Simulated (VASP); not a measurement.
# How long does r²SCAN take for BeF?

The system is a crystal of composition BeF. A run at the r²SCAN level (2 atoms, 13×13×13 k mesh) finished in 71 s in VASP, with 1 MPI rank on an Intel Xeon Platinum 8488C (Sapphire Rapids). Every run below took under five minutes.

Cell: 2 atoms, space group Fm-3m, edges of 3.033 Å, angles of 60°, 9.87 Å³ per atom. Single point, computed with VASP 6.6.1. Settings: plane waves to 660 eV with PAW (Be, F); a 13×13×13 k mesh; no spin polarisation. r²SCAN took 71 s with 1 MPI rank on an Intel Xeon Platinum 8488C (Sapphire Rapids). Result: no gap, pressure 1.8 GPa.

The time of r²SCAN includes a first step with PBE, which took 14 s.

Another cell: 2 atoms, space group Fm-3m, edges of 2.777 Å, angles of 60°, 7.57 Å³ per atom. Single point with fields on a grid, run with VASP 6.6.1. Settings: plane waves to 600 eV with PAW (Be, F); a 15×15×15 k mesh; no spin polarisation. PBE took 14 s with 1 MPI rank on an AMD EPYC (Zen 5). Result: no gap, pressure 43.3 GPa.

Each step of the r²SCAN run was launched with `mpirun -np 1 vasp_std > vasp.out`.

Times are wall-clock times, each measured once on a host shared with other jobs, which makes it rough. The results hold for the settings shown, and need not be converged.
